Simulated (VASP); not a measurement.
Ti3Se6: results and run times by method

The system is a slab of composition Ti3Se6. A run at the HSE06 level (9 atoms, 6×6×1 k mesh) needed 58 min in VASP, with 4 MPI ranks on an Intel Xeon 6975P-C (Granite Rapids).

Cell: 9 atoms, edges of 3.478, 3.478 and 33.072 Å, angles of 90°, 90° and 120°. Single points with forces, stress, bands on a path and fields on a grid, computed with VASP 6.6.1. Settings: plane waves to 520 eV with PAW (Se, Ti_sv); no spin polarisation. Hardware for each run: 4 MPI ranks on an Intel Xeon 6975P-C (Granite Rapids).

Method      k mesh   Gap (eV)  Largest force (eV/Å)  Wall time  Notes
PBE-D3(BJ)  6×6×1    none      0.034                 96 s
r²SCAN      12×12×1  none      0.340                 19 min
HSE06       6×6×1    none      0.452                 58 min     PRECFOCK = Fast

On like hardware and at like settings, HSE06 took about 36 times as long as PBE-D3(BJ). No ratio to PBE-D3(BJ) is drawn for r²SCAN, since the runs differ in settings. The time of HSE06 includes a first step with PBE, which took 65 s. A busy host probably lengthened the run of r²SCAN.

Each step of the HSE06 run was launched with:
    mpirun -np 4 vasp_std > vasp.out

Times are wall-clock times, each measured once on a host shared with other jobs, which makes it rough. Results belong to these settings; their convergence is not shown here.
